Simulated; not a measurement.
# Timings for C2HMgP: HF and r²SCAN

C2HMgP (SMILES [C]1C=[P][Mg]1) has 5 atoms, and is taken here as neutral and with spin multiplicity 1. A run at the r²SCAN-D4/def2-SVP level (69 basis functions) finished in 3.6 s, on 1 thread of an Arm Neoverse V1. Every run below took under ten seconds.

Neighbour distances include: Mg–P 2.34 Å, C–P 1.83 Å, Mg–C 2.14 Å, C–C 1.29 Å. Single points, computed with an electronic-structure code. Each run used 1 thread of an Arm Neoverse V1.
- r²SCAN-D4 (def2-SVP, 69 functions; no search from other starts): 3.6 s; energy −617.73928 hartree
- HF (STO-3G, 29 functions): 0.18 s; energy −609.17640 hartree

No cost ratio is given, since the runs differ in settings.

The r²SCAN-D4/def2-SVP run was launched with `dft run input.yaml --threads 1 --pin off --max-ram 2610MiB --events-out events.jsonl --progress --plain --runs-dir runs`.

Times are wall-clock times, each measured once on a host shared with other jobs, which makes it rough. The times of the program are those of a development build of December 2026. Unless noted, its times include a search for a lower state from other starts. The results hold for the settings shown, and need not be converged.
